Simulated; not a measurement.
# Timings for Ga10Sb5As5: PBEsol and HSE06

The system is an interface cell of composition Ga10Sb5As5. A run at the HSE06 level (20 atoms, 4×4×1 k mesh) needed 65 s, on one NVIDIA H100 GPU and 4 threads of an AMD EPYC 7R13 (Zen 3). Every run below took under five minutes.

Cell: 20 atoms, edges of 4.002, 4.002 and 30.408 Å, angles of 90°. Single point with forces, populations and analysis of states, computed with an electronic-structure code. Settings: plane waves to 420 eV with PAW; a 4×4×1 k mesh; no spin polarisation. HSE06 took 65 s on one NVIDIA H100 GPU and 4 threads of an AMD EPYC 7R13 (Zen 3). Result: gap 0.79 eV, largest force 0.063 eV/Å.

Another structure of this composition, at the start: 20 atoms, edges of 4.002, 4.002 and 30.284 Å, angles of 90°. Relaxation of the atoms and part of the cell, run with an electronic-structure code. Further output: populations. Settings: plane waves to 420 eV with PAW; a 6×6×1 k mesh; no spin polarisation. PBEsol took 22 s on one NVIDIA H100 GPU and 4 threads of an AMD EPYC 7R13 (Zen 3). Result: no gap.

The HSE06 run was launched with `dft run in.yaml --threads 4 --pin off --max-ram 42750MiB --runs-dir r --events-out ev --progress --plain --backend cuda --devices 0, --max-vram 37GiB`.

Each time is the wall time of a single run on a host shared with other jobs, which makes it rough. Other jobs may have used the GPU too. The program was a development build of December 2026, and later builds may differ in speed. Gaps lie between the cell's highest filled and lowest empty level on the k mesh. Results belong to these settings; their convergence is not shown here.
